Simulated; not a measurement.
# The cost of calculations on CHClNSn

CHClNSn (SMILES N#[C][SnH][Cl]) has 5 atoms, and is taken here as neutral and with spin multiplicity 2. A run at the CCSD(T)/def2-TZVPP level (168 basis functions) needed 1.9 min, on 4 threads of an Arm Neoverse V2.

Neighbour distances: Sn–Cl 2.32 Å, Sn–C 2.12 Å, C–N 1.15 Å, Sn–H 1.72 Å. Single points, run with an electronic-structure code. Settings: unrestricted; core potential. Each one ran with 4 threads of an Arm Neoverse V2.

| Method | Basis | Energy (hartree) | Correlation energy (hartree) | Dipole (D) | Wall time | Notes |
| --- | --- | --- | --- | --- | --- | --- |
| LDA | def2-TZVPP (168 functions) | −765.37452 | – | – | 0.85 s |  |
| revPBE-D4 | def2-TZVPP (168 functions) | −767.95251 | – | – | 1.6 s |  |
| B97M-V | def2-TZVPP (168 functions) | −767.87458 | – | – | 6.5 s |  |
| r²SCAN-D4 | def2-TZVPP (168 functions) | −768.00093 | – | 3.94 | 4.2 s | also forces |
| HSE06-D4 | def2-TZVPP (168 functions) | −767.73255 | – | – | 2.9 s |  |
| LC-ωPBE | def2-TZVPP (168 functions) | −767.83253 | – | – | 2.3 s |  |
| PBE0-D4 | def2-TZVPP (168 functions) | −767.74648 | – | – | 2.4 s |  |
| B2PLYP | def2-TZVPP (168 functions) | −767.59438 | – | – | 3.8 s | 11 frozen orbitals |
| MP2 | def2-QZVPP (296 functions) | −766.90331 | −1.06983 | – | 13 s | 11 frozen orbitals |
| RPA@PBE | def2-TZVPP (168 functions) | −767.00645 | −1.24944 | – | 4.4 s | 11 frozen orbitals |
| CCSD(T) | def2-TZVPP (168 functions) | −766.68449 | −0.86928 | – | 1.9 min | 11 frozen orbitals |

No ratio to LDA/def2-TZVPP is drawn for the higher levels, because of different settings or searches for a lower state.

The CCSD(T)/def2-TZVPP run was launched with `dft run in.yaml --threads 4 --pin off --events-out ev --progress --plain --max-ram 10444MiB`.

Each time is the wall time of a single run on a shared host, where other jobs can slow it. The times of the program are those of a development build of December 2026. Unless noted, its times include a search for a lower state from other starts. Results belong to these settings; their convergence is not shown here.
